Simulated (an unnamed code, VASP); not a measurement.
How long does r²SCAN take for RhAu3As2?

The system is a crystal of composition RhAu3As2. A relaxation of cell and atoms at the r²SCAN+rVV10 level (6 atoms, 12×12×4 k mesh) needed 4.7 min in the unnamed code, on 2 threads of an Arm Neoverse V2.

Starting cell: 6 atoms, space group P-3m1, edges of 3.816, 3.816 and 8.721 Å, angles of 90°, 90° and 120°, 18.33 Å³ per atom. Relaxation of cell and atoms, run with the unnamed code. Further output: fields on a grid. Settings: plane waves to 500 eV with PAW; a 12×12×4 k mesh; no spin polarisation. r²SCAN+rVV10 took 4.7 min on 2 threads of an Arm Neoverse V2. Result: relaxed volume 18.33 Å³/atom, no gap.

The cell is the same as at the start above. Single point with forces and stress, computed with VASP 6.6.1. Settings: plane waves to 520 eV with PAW (As, Au, Rh_pv); a 6×6×2 k mesh; no spin polarisation; PBEsol. Result: no gap, pressure 0.0 GPa, largest force 0.008 eV/Å.

A busy host probably lengthened the run of PBEsol.

The r²SCAN+rVV10 run was launched with:
    dft run input.yaml --threads 2 --pin off --max-ram 2211MiB --backend cpu --events-out ev --progress --plain --runs-dir out

Each time is the wall time of a single run on a shared host, where other jobs can slow it. The unnamed code was a development build of December 2026, and later builds may differ in speed. The results hold for the settings shown, and need not be converged.
